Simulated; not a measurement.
# The cost of calculations on SiH4

The system is a crystal of composition SiH4. A relaxation of cell and atoms at the r²SCAN level (20 atoms, 4×4×4 k mesh) finished in 64 s, on 4 threads of an Arm Neoverse V1. Every run below took under five minutes.

Starting cell: 20 atoms, space group P2_1/c, edges of 7.542, 4.957 and 7.556 Å, angles of 90°, 103.4° and 90°, 13.74 Å³ per atom. Relaxations of cell and atoms, run with an electronic-structure code. Settings: a 4×4×4 k mesh; no spin polarisation.
- PBE (plane waves to 420 eV with PAW): 2.8 min on 1 thread of an Intel Xeon Platinum 8259CL (Cascade Lake); relaxed volume 18.06 Å³/atom, gap 6.74 eV
- r²SCAN (plane waves to 500 eV with PAW): 64 s on 4 threads of an Arm Neoverse V1; relaxed volume 13.87 Å³/atom, gap 6.99 eV

No cost ratio is given, since the runs differ in hardware and settings.

The r²SCAN run was launched with `dft run input.yaml --threads 4 --pin off --max-ram 8192MiB --backend cpu --events-out ev --progress --plain --runs-dir out`.

Times are wall-clock times, each measured once on a host shared with other jobs, which makes it rough. The program was a development build of December 2026, and later builds may differ in speed. Gaps are read on the k mesh, which can miss the band edges. The results hold for the settings shown, and need not be converged.
